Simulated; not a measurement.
# The cost of calculations on BH2OF

BH2OF has 5 atoms, and is taken here as neutral and with spin multiplicity 1. A run at the r²SCAN-D4/def2-SVP level (52 basis functions) finished in 1.5 s, on 1 thread of an Intel Xeon at 2.5 GHz (Skylake/Cascade Lake).

Neighbour distances: B–F 1.28 Å, B–O 1.19 Å. No bond of normal length joins BOF, H and H, which come within 0.78 Å. Single points, computed with an electronic-structure code. Each run used 1 thread of an Intel Xeon at 2.5 GHz (Skylake/Cascade Lake).

| Method | Basis | Energy (hartree) | Wall time | Notes |
| --- | --- | --- | --- | --- |
| r²SCAN-D4 | def2-SVP (52 functions) | −200.91784 | 1.5 s | no search from other starts |
| HF | STO-3G (17 functions) | −197.44072 | 0.23 s |  |

No ratio is drawn from the two times, since the runs differ in settings.

The r²SCAN-D4/def2-SVP run was launched with `dft run input.yaml --threads 1 --pin off --max-ram 2610MiB --events-out events.jsonl --progress --plain --runs-dir runs`.

Times are wall-clock times, each measured once on a host shared with other jobs, which makes it rough. The program was a development build of December 2026, and later builds may differ in speed. Unless noted, its times include a search for a lower state from other starts. Results belong to these settings; their convergence is not shown here.
